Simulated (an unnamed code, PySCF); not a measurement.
# How long does CCSD(T) take for CH4FNSi?

CH4FNSi (SMILES N=C[SiH2]F) has 8 atoms, and is taken here as neutral and with spin multiplicity 1. A run at the CCSD(T)/def2-TZVPP level (191 basis functions) finished in 75 s in the unnamed code, on 2 threads of an Arm Neoverse V1.

Neighbour distances include: Si–F 1.60 Å, Si–C 1.88 Å, C–N 1.27 Å, Si–H 1.48 Å. Single points, run with the unnamed code. Each one ran with 2 threads of an Arm Neoverse V1.

| Method | Basis | Energy (hartree) | Correlation energy (hartree) | HOMO–LUMO gap (eV) | Dipole (D) | Wall time | Notes |
| --- | --- | --- | --- | --- | --- | --- | --- |
| LDA | def2-TZVPP (191 functions) | −482.09861 | – | 3.59 | – | 1.4 s |  |
| BLYP-D4 | def2-TZVPP (191 functions) | −484.69383 | – | 3.81 | – | 2.3 s |  |
| B97M-V | def2-TZVPP (191 functions) | −484.60362 | – | 4.46 | – | 11 s |  |
| r²SCAN-D4 | def2-TZVPP (191 functions) | −484.60113 | – | 4.21 | 1.86 | 5.5 s | also forces |
| BHLYP-D4 | def2-TZVPP (191 functions) | −484.63867 | – | 8.91 | – | 3.1 s |  |
| HSE06-D4 | def2-TZVPP (191 functions) | −484.37837 | – | 5.50 | – | 3.5 s |  |
| PBE0-D4 | def2-TZVPP (191 functions) | −484.39439 | – | 6.29 | – | 3.1 s |  |
| B2PLYP | def2-TZVPP (191 functions) | −484.47505 | – | – | – | 5.5 s | 8 frozen orbitals |
| MP2 | def2-QZVPP (361 functions) | −483.95793 | −0.78930 | – | – | 21 s | 8 frozen orbitals |
| RPA@PBE | def2-TZVPP (191 functions) | −484.28196 | −1.18327 | – | – | 6.0 s | 8 frozen orbitals |
| CCSD(T) | def2-TZVPP (191 functions) | −483.93828 | −0.78816 | – | – | 75 s | 8 frozen orbitals |

At the same numerical settings on the same kind of machine, B2PLYP/def2-TZVPP took about 4.1 times as long as LDA/def2-TZVPP, RPA@PBE/def2-TZVPP about 4.5 times and CCSD(T)/def2-TZVPP about 56 times. No ratio to LDA/def2-TZVPP is drawn for r²SCAN-D4/def2-TZVPP or MP2/def2-QZVPP, since the runs differ in settings.

Another geometry was used too. Neighbour distances include: Si–F 1.63 Å, Si–C 1.89 Å, C–N 1.27 Å, Si–H 1.49 Å. NMR calculations, run with PySCF 2.14.0 (with in-house routines). Settings: density fitting. Each one ran with 1 thread of an Arm Neoverse V1.

| Method | Basis | Mean C shielding (ppm) | Mean H shielding (ppm) | HOMO–LUMO gap (eV) | Notes |
| --- | --- | --- | --- | --- | --- |
| PBE | pcSseg-2 (207 functions) | −23.6 | 23.11 | 3.67 |  |
| PBE0 | pcSseg-1 (95 functions) | −11.7 | 23.30 | 6.26 | also field gradients |

The CCSD(T)/def2-TZVPP run was launched with `dft run in.yaml --threads 2 --pin off --events-out ev --progress --plain --max-ram 4352MiB`.

Times are wall-clock times, each measured once on a shared host, where other jobs can slow it. The times of the unnamed code are those of a development build of December 2026. Unless noted, its times include a search for a lower state from other starts. Results belong to these settings; their convergence is not shown here.
